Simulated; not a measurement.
# Timings for C4H7FSe: HF and r²SCAN

C4H7FSe (SMILES FCC1CC[Se]1) has 13 atoms, and is taken here as neutral and with spin multiplicity 1. A run at the r²SCAN-D4/def2-SVP level (137 basis functions) needed 1.8 s, on 4 threads of an Arm Neoverse V1.

Neighbour distances: C–Se 1.99 Å, C–F 1.37 Å, C–C 1.51 to 1.53 Å, C–H 1.09 to 1.10 Å. Single points, run with an electronic-structure code. Each one ran with 4 threads of an Arm Neoverse V1.

| Method | Basis | Energy (hartree) | Wall time | Notes |
| --- | --- | --- | --- | --- |
| r²SCAN-D4 | def2-SVP (137 functions) | −2657.37529 | 1.8 s | no search from other starts |
| HF | STO-3G (50 functions) | −2625.28748 | 0.22 s |  |

No cost ratio is given, since the runs differ in settings.

The r²SCAN-D4/def2-SVP run was launched with `dft run input.yaml --threads 4 --pin off --max-ram 7830MiB --events-out events.jsonl --progress --plain --runs-dir runs`.

Times are wall-clock times, each measured once on a shared host, where other jobs can slow it. The program was a development build of December 2026, and later builds may differ in speed. Unless noted, its times include a search for a lower state from other starts. Results belong to these settings; their convergence is not shown here.
